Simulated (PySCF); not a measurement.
# C6H9F2N: results and run times by method

C6H9F2N (SMILES CC1CN=C(C(F)F)C1) has 18 atoms, and is taken here as neutral and with spin multiplicity 1. An NMR calculation at the PBE0/pcSseg-1 level (198 basis functions) finished in 31 s in PySCF, on 1 thread of an Arm Neoverse V1. Every run below took under a minute.

Neighbour distances: C–F 1.36 Å, C–N 1.26 to 1.44 Å, C–C 1.50 to 1.55 Å, C–H 1.09 to 1.10 Å. NMR calculations, computed with PySCF 2.14.0 (with in-house routines). Settings: pcSseg-1 (198 functions); density fitting. Each one ran with 1 thread of an Arm Neoverse V1.
- LC-ωPBE (continuum solvent, cyclohexane): 37 s; mean C shielding 113.0 ppm, mean H shielding 28.90 ppm, HOMO–LUMO gap 12.58 eV
- PBE0: 31 s; mean C shielding 108.8 ppm, mean H shielding 28.83 ppm, HOMO–LUMO gap 7.33 eV

No ratio is drawn from the two times, since the runs differ in settings.

Each time is the wall time of a single run on a host shared with other jobs, which makes it rough. Results belong to these settings; their convergence is not shown here.
